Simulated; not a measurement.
C4H4O2S at 3 levels of theory: results, times and hardware

C4H4O2S (SMILES Oc1csc(O)c1) has 11 atoms, and is taken here as neutral and with spin multiplicity 1. A run at the CCSD(T)/def2-SVP level (122 basis functions) needed 16 s, on 2 threads of an Intel Xeon Platinum 8488C (Sapphire Rapids).

Neighbour distances include: C–S 1.75 to 1.76 Å, C–O 1.35 to 1.36 Å, C–C 1.38 to 1.44 Å, O–H 0.97 Å. Single points, run with an electronic-structure code. Hardware for each run: 2 threads of an Intel Xeon Platinum 8488C (Sapphire Rapids).

Method   Basis                       Energy (hartree)  Correlation energy (hartree)  Wall time  Notes
MP2      def2-TZVPP (284 functions)  −702.42926        −1.27838                      9.3 s      11 frozen orbitals
CCSD(T)  def2-SVP (122 functions)    −701.74719        −1.09507                      16 s       11 frozen orbitals

No cost ratio is given, since the runs differ in settings.

Another geometry was used too. Neighbour distances include: C–S 1.73 to 1.74 Å, C–O 1.35 to 1.36 Å, C–C 1.36 to 1.42 Å, O–H 0.96 Å. Single point, run with an electronic-structure code. Settings: def2-SVP (122 functions); no search from other starts. r²SCAN-D4 took 1.5 s on 2 threads of an Intel Xeon Platinum 8488C (Sapphire Rapids). Result: energy −702.90507 hartree, HOMO–LUMO gap 4.54 eV.

The CCSD(T)/def2-SVP run was launched with:
    dft run input.yaml --threads 2 --pin off --max-ram 5220MiB --events-out events.jsonl --progress --plain --runs-dir runs

Times are wall-clock times, each measured once on a shared host, where other jobs can slow it. The times of the program are those of a development build of December 2026. Unless noted, its times include a search for a lower state from other starts. The results hold for the settings shown, and need not be converged.
